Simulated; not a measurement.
The cost of calculations on C3H6N2OSi

C3H6N2OSi (SMILES Oc1c[nH]nc1[SiH3]) has 13 atoms, and is taken here as neutral and with spin multiplicity 1. A run at the CCSD(T)/def2-SVP level (132 basis functions) needed 82 s, on 2 threads of an AMD EPYC (Zen 3). Every run below took under five minutes.

Neighbour distances include: Si–C 1.88 Å, C–O 1.36 Å, N–N 1.33 Å, C–N 1.35 to 1.37 Å. Single points, computed with an electronic-structure code. Hardware for each run: 2 threads of an AMD EPYC (Zen 3).

Method   Basis                       Energy (hartree)  Correlation energy (hartree)  Wall time  Notes
MP2      def2-TZVPP (312 functions)  −591.11382        −1.24689                      40 s       11 frozen orbitals
CCSD(T)  def2-SVP (132 functions)    −590.50831        −1.08993                      82 s       11 frozen orbitals

No ratio is drawn from the two times, since the runs differ in settings.

Another geometry was used too. Neighbour distances include: Si–C 1.87 Å, C–O 1.36 Å, N–N 1.32 Å, C–N 1.32 to 1.36 Å. Single point, computed with an electronic-structure code. Settings: def2-SVP (132 functions); no search from other starts. r²SCAN-D4 took 6.3 s on 2 threads of an AMD EPYC (Zen 3). Result: energy −591.60843 hartree, HOMO–LUMO gap 5.06 eV.

The CCSD(T)/def2-SVP run was launched with:
    dft run input.yaml --threads 2 --pin off --max-ram 5220MiB --events-out events.jsonl --progress --plain --runs-dir runs

Each time is the wall time of a single run on a shared host, where other jobs can slow it. The program was a development build of December 2026, and later builds may differ in speed. Unless noted, its times include a search for a lower state from other starts. The results hold for the settings shown, and need not be converged.
